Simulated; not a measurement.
# How long does r²SCAN take for PrPdSb2?

The system is a crystal of composition PrPdSb2. A run at the r²SCAN+U level (8 atoms, 5×5×2 k mesh) needed 13 min, on 2 threads of an AMD EPYC (Zen 3).

Cell: 8 atoms, space group P4/nmm, edges of 4.476, 4.476 and 9.818 Å, angles of 90°, 24.59 Å³ per atom. Single points with forces and stress, computed with an electronic-structure code. Settings: spin-polarised.
- PBE+U (plane waves to 420 eV with PAW; 5×5×3 mesh; U = 4.9 eV on Pr; total moment held): 71 s on 2 threads of an Arm Neoverse V2; no gap, pressure 16.2 GPa, net moment 1.93 μB
- r²SCAN+U (plane waves to 500 eV with PAW; 5×5×2 mesh; U = 2.7 eV on Pr; also fields on a grid): 13 min on 2 threads of an AMD EPYC (Zen 3); no gap, pressure 15.2 GPa, net moment 0.00 μB

No ratio is drawn from the two times, since the runs differ in hardware and settings.

The r²SCAN+U run was launched with `dft run input.yaml --threads 2 --pin off --max-ram 5120MiB --backend cpu --events-out ev --progress --plain --runs-dir out`.

Each time is the wall time of a single run on a shared host, where other jobs can slow it. The times of the program are those of a development build of December 2026. Some runs may not have reached the lowest state. Results belong to these settings; their convergence is not shown here.
